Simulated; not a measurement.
# CHClFSi: results and run times by method

CHClFSi has 5 atoms, and is taken here with a charge of −1 and with spin multiplicity 1. A run at the CCSD(T)/def2-TZVPPD level (193 basis functions) finished in 1.7 min, on 2 threads of an Arm Neoverse V2.

Neighbour distances: Si–Cl 2.21 Å, C–Cl 1.56 Å, Si–H 1.52 Å. No bond of normal length joins F and CHClSi, which come within 2.16 Å. Single points, computed with an electronic-structure code. Settings: def2-TZVPPD (193 functions). Hardware for each run: 2 threads of an Arm Neoverse V2.
- PBE-D4: 2.7 s; energy −887.63671 hartree
- r²SCAN-D4: 6.5 s; energy −887.96804 hartree
- B3LYP-D4: 5.0 s; energy −888.12799 hartree
- PBE0-D4: 4.3 s; energy −887.65934 hartree, HOMO–LUMO gap 1.98 eV
- ωB97M-V: 27 s; energy −887.97872 hartree
- CCSD(T) (12 frozen orbitals): 1.7 min; energy −886.91545 hartree, correlation energy −0.85964 hartree

On like hardware and at like settings, r²SCAN-D4 took about 2.5 times as long as PBE-D4, ωB97M-V about 10 times and CCSD(T) about 38 times. The T1 diagnostic reaches 0.050, so coupled cluster is less dependable here than usual.

The CCSD(T) run was launched with `dft run in.yaml --threads 2 --pin off --events-out ev --progress --plain --max-ram 4352MiB`.

Times are wall-clock times, each measured once on a host shared with other jobs, which makes it rough. The times of the program are those of a development build of December 2026. Unless noted, its times include a search for a lower state from other starts. Results belong to these settings; their convergence is not shown here.
